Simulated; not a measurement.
# How long does CCSD(T) take for AlOCl?

AlOCl has 3 atoms, and is taken here as neutral and with spin multiplicity 5, which need not be its ground state. A run at the CCSD(T)/def2-QZVPP level (197 basis functions) took 8.1 min, on 4 threads of an Arm Neoverse V1.

Neighbour distances: Al–Cl 2.10 Å, Al–O 1.75 Å. Single points, run with an electronic-structure code.

| Method | Basis | Energy (hartree) | Correlation energy (hartree) | Wall time | Hardware | Notes |
| --- | --- | --- | --- | --- | --- | --- |
| PBE | cc-pVDZ (50 functions) | −777.23853 | – | 21 s | 1 thread, Intel Xeon at 2.5 GHz | unrestricted |
| r²SCAN | cc-pVDZ (50 functions) | −777.55220 | – | 42 s | 1 thread, Intel Xeon at 2.5 GHz | unrestricted |
| HF | cc-pVDZ (50 functions) | −776.14902 | – | 14 s | 1 thread, Intel Xeon at 2.5 GHz | unrestricted |
| B3LYP | cc-pVDZ (50 functions) | −777.66393 | – | 13 s | 1 thread, Intel Xeon at 2.5 GHz | unrestricted |
| PBE0 | cc-pVDZ (50 functions) | −777.29136 | – | 6.5 s | 1 thread, Intel Xeon at 2.5 GHz | unrestricted |
| ωB97M-V | cc-pVDZ (50 functions) | −777.55559 | – | 27 s | 1 thread, Intel Xeon at 2.5 GHz | unrestricted |
| PBE-QIDH | cc-pVDZ (50 functions) | −777.05874 | – | 7.0 s | 1 thread, Intel Xeon at 2.5 GHz | 11 frozen orbitals; unrestricted |
| MP2 | cc-pVDZ (50 functions) | −776.41348 | −0.26446 | 13 s | 1 thread, Intel Xeon at 2.5 GHz | 11 frozen orbitals; unrestricted |
| RPA@PBE | cc-pVDZ (50 functions) | −776.63147 | −0.57474 | 21 s | 1 thread, Intel Xeon at 2.5 GHz | 11 frozen orbitals; unrestricted |
| MRCISD+Q(8,6) | 6-31G (35 functions) | −776.17619 | – | 25 s | 1 thread, Intel Xeon at 2.5 GHz | frozen core; restricted open-shell |
| CCSD(T) | cc-pVDZ (50 functions) | −776.45435 | −0.30533 | 63 s | 1 thread, Intel Xeon at 2.5 GHz | 11 frozen orbitals; unrestricted |
| CCSD(T) | def2-TZVPP (115 functions) | −776.61966 | −0.41902 | 38 s | 1 × NVIDIA H100 + 2 threads, AMD EPYC 7R13 (Zen 3) | 11 frozen orbitals; unrestricted |
| CCSD(T) | def2-QZVPP (197 functions) | −776.68202 | −0.45717 | 8.1 min | 4 threads, Arm Neoverse V1 | 11 frozen orbitals; unrestricted |
| CCSDT(Q) | cc-pVDZ (50 functions) | −776.45853 | −0.30950 | 3.9 min | 1 thread, Intel Xeon at 2.5 GHz | 11 frozen orbitals; unrestricted |

No ratio to PBE/cc-pVDZ is drawn for the higher levels, because of different hardware or settings or searches for a lower state. CCSDT(Q)/cc-pVDZ lies 4.18 millihartree below CCSD(T)/cc-pVDZ. The T1 diagnostic reaches 0.065, so coupled cluster is less dependable here than usual. A busy host probably lengthened the run of HF/cc-pVDZ.

The CCSD(T)/def2-QZVPP run was launched with `dft run in.yaml --threads 4 --pin off --events-out ev --progress --plain --max-ram 9574MiB`.

Each time is the wall time of a single run on a shared host, where other jobs can slow it. Other jobs may have used the GPU too. The times of the program are those of a development build of December 2026. Unless noted, its times include a search for a lower state from other starts. The results hold for the settings shown, and need not be converged.
